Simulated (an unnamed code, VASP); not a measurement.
# K2PdAs2: results and run times by method

The system is a crystal of composition K2PdAs2. A run at the PBE0 level (10 atoms, 2×2×2 k mesh) took 16 min in VASP, with 1 MPI rank on an AMD EPYC 9R14 (Zen 4).

Starting cell: 10 atoms, space group Cmcm, edges of 7.935, 7.935 and 6.003 Å, angles of 90°, 90° and 131.5°, 28.31 Å³ per atom. Relaxation of cell and atoms, run with the unnamed code. Settings: plane waves to 420 eV with PAW; a 6×6×6 k mesh; no spin polarisation; PBE. Result: relaxed volume 29.14 Å³/atom, gap 0.65 eV.

Another cell: 10 atoms, space group Cmcm, edges of 6.469, 7.778 and 6.006 Å, angles of 90°, 90° and 65.4°, 27.48 Å³ per atom. Single point with forces, stress and fields on a grid, computed with VASP 6.6.1. Settings: plane waves to 400 eV with PAW (As, K_sv, Pd); a 2×2×2 k mesh; no spin polarisation. PBE0 (PRECFOCK = Fast) took 16 min with 1 MPI rank on an AMD EPYC 9R14 (Zen 4). Result: gap 1.93 eV, pressure 10.0 GPa, largest force 4.013 eV/Å.

The forces show that the atoms are well away from equilibrium. The time of PBE0 includes a first step with PBE, which took 64 s.

Each step of the PBE0 run was launched with `mpirun -np 1 vasp_std > vasp.out`.

Each time is the wall time of a single run on a host shared with other jobs, which makes it rough. The unnamed code was a development build of December 2026. Gaps are read on the k mesh, which can miss the band edges. Results belong to these settings; their convergence is not shown here.
